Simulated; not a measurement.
# The cost of calculations on GeN2H3F3

GeN2H3F3 (SMILES N[NH][Ge]([F])([F])[F]) has 9 atoms, and is taken here as neutral and with spin multiplicity 3, which need not be its ground state. A run at the PBE0/def2-SVPD level (171 basis functions) needed 9.0 s, on 2 threads of an Intel Xeon 6975P-C (Granite Rapids). Every run below took under ten seconds.

Neighbour distances: Ge–F 1.71 to 1.72 Å, Ge–N 1.78 Å, N–N 1.39 Å, N–H 1.01 to 1.02 Å. Single point, computed with an electronic-structure code. Settings: def2-SVPD (171 functions); unrestricted. PBE0 took 9.0 s on 2 threads of an Intel Xeon 6975P-C (Granite Rapids). Result: energy −2486.51000 hartree.

Another geometry was used too. Neighbour distances: Ge–F 1.69 to 1.72 Å, Ge–N 1.80 Å, N–N 1.42 Å, N–H 1.02 Å. Single point, run with an electronic-structure code. Settings: def2-SVP (117 functions); unrestricted; no search from other starts. r²SCAN-D4 took 2.6 s on 2 threads of an Intel Xeon 6975P-C (Granite Rapids). Result: energy −2486.94078 hartree.

The PBE0/def2-SVPD run was launched with `dft run input.yaml --threads 2 --pin off --max-ram 4350MiB --events-out events.jsonl --progress --plain --runs-dir runs`.

Times are wall-clock times, each measured once on a host shared with other jobs, which makes it rough. The times of the program are those of a development build of December 2026. Unless noted, its times include a search for a lower state from other starts. Results belong to these settings; their convergence is not shown here.
